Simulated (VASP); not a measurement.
# Al32SnAs31: results and run times by method

The system is a supercell of composition Al32SnAs31. A run at the HSE06 level (64 atoms, 1×1×1 k mesh) took 19 min in VASP, on one NVIDIA H100 GPU and 4 MPI ranks on an AMD EPYC 7R13 (Zen 3).

Cell: 64 atoms, edges of 11.348 Å, angles of 90°, 22.83 Å³ per atom. Single points with forces, stress and populations, computed with VASP 6.6.1. Settings: plane waves to 400 eV with PAW (Al, As, Sn_d); spin-polarised.

| Method | k mesh | Gap (eV) | Pressure (GPa) | Largest force (eV/Å) | Net moment (μB) | Wall time | Hardware | Notes |
| --- | --- | --- | --- | --- | --- | --- | --- | --- |
| PBEsol | 1×1×1 shifted | – | 0.9 | 0.159 | 0.76 | 26 min | 1 MPI rank, AMD EPYC (Zen 4) | symmetry off |
| HSE06 | 1×1×1 | 0.66 | 1.1 | 0.219 | 1.00 | 19 min | 1 × NVIDIA H100 + 4 MPI ranks, AMD EPYC 7R13 (Zen 3) | PRECFOCK = Fast |

No ratio is drawn from the two times, since the runs differ in hardware and settings. The time of HSE06 includes a first step with PBE, which took 4.5 min. A busy host probably lengthened the run of HSE06.

Each step of the HSE06 run was launched with `mpirun -np 4 vasp_gam > vasp.out`.

Times are wall-clock times, each measured once on a shared host, where other jobs can slow it. Other jobs may have used the GPU too. Gaps lie between the cell's highest filled and lowest empty level on the k mesh. Results belong to these settings; their convergence is not shown here.
